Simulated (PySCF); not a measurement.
# Timings for C7H11B: PW91, PBE0 and more

C7H11B (SMILES C#CC1(BCC)CC1) has 19 atoms, and is taken here as neutral and with spin multiplicity 1. An NMR calculation at the PBE0/pcSseg-1 level (191 basis functions) needed 38 s in PySCF, on 1 thread of an Arm Neoverse V1. Every run below took under a minute.

Neighbour distances: C–C 1.20 to 1.53 Å, B–C 1.55 to 1.58 Å, C–H 1.05 to 1.10 Å, B–H 1.17 Å. NMR calculations, run with PySCF 2.14.0 (with in-house routines). Settings: density fitting. Each one ran with 1 thread of an Arm Neoverse V1.
- PW91 (MINI, 51 functions; continuum solvent, tetrahydrofuran): 6.9 s; mean C shielding 186.3 ppm, mean H shielding 28.17 ppm, HOMO–LUMO gap 4.59 eV
- PBE0 (pcSseg-1, 191 functions; also field gradients and fields on a grid): 38 s; mean C shielding 148.7 ppm, mean H shielding 29.83 ppm, HOMO–LUMO gap 6.32 eV
- X3LYP (pcSseg-1, 191 functions): 35 s; mean C shielding 144.2 ppm, mean H shielding 29.96 ppm, HOMO–LUMO gap 5.99 eV

No ratio to PW91/MINI is drawn for PBE0/pcSseg-1 or X3LYP/pcSseg-1, since the runs differ in settings.

Times are wall-clock times, each measured once on a host shared with other jobs, which makes it rough. The results hold for the settings shown, and need not be converged.
